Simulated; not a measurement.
# What r²SCAN and PBE0 cost for BSiHS

BSiHS (SMILES [BH][S].[Si]) has 4 atoms, and is taken here as neutral and with spin multiplicity 3, which need not be its ground state. A geometry optimisation at the PBE0/def2-TZVP level (111 basis functions) needed 61 s, on 1 thread of an Arm Neoverse V2. Every run below took under five minutes.

Neighbour distances: B–S 1.61 Å, B–H 1.14 Å. No bond of normal length joins BHS and Si, which come within 2.77 Å. Single points, run with an electronic-structure code. Settings: unrestricted. Each one ran with 1 thread of an Intel Xeon 6975P-C (Granite Rapids).

| Method | Basis | Energy (hartree) | Wall time | Notes |
| --- | --- | --- | --- | --- |
| r²SCAN-D4 | def2-SVP (55 functions) | −712.71612 | 1.4 s | no search from other starts |
| HF | STO-3G (24 functions) | −703.58594 | 0.28 s |  |

No cost ratio is given, since the runs differ in settings.

Neighbour distances at the start: B–S 1.62 Å, B–H 1.14 Å. No bond of normal length joins BHS and Si, which come within 2.73 Å. Geometry optimisation, run with an electronic-structure code. Settings: def2-TZVP (111 functions); unrestricted. PBE0 took 61 s on 1 thread of an Arm Neoverse V2. Result: energy −712.79875 hartree, dipole 0.50 D.

The PBE0/def2-TZVP run was launched with `dft run in.yaml --threads 1 --pin off --events-out ev --progress --plain --max-ram 2176MiB`.

Times are wall-clock times, each measured once on a shared host, where other jobs can slow it. The times of the program are those of a development build of December 2026. Unless noted, its times include a search for a lower state from other starts. Results belong to these settings; their convergence is not shown here.
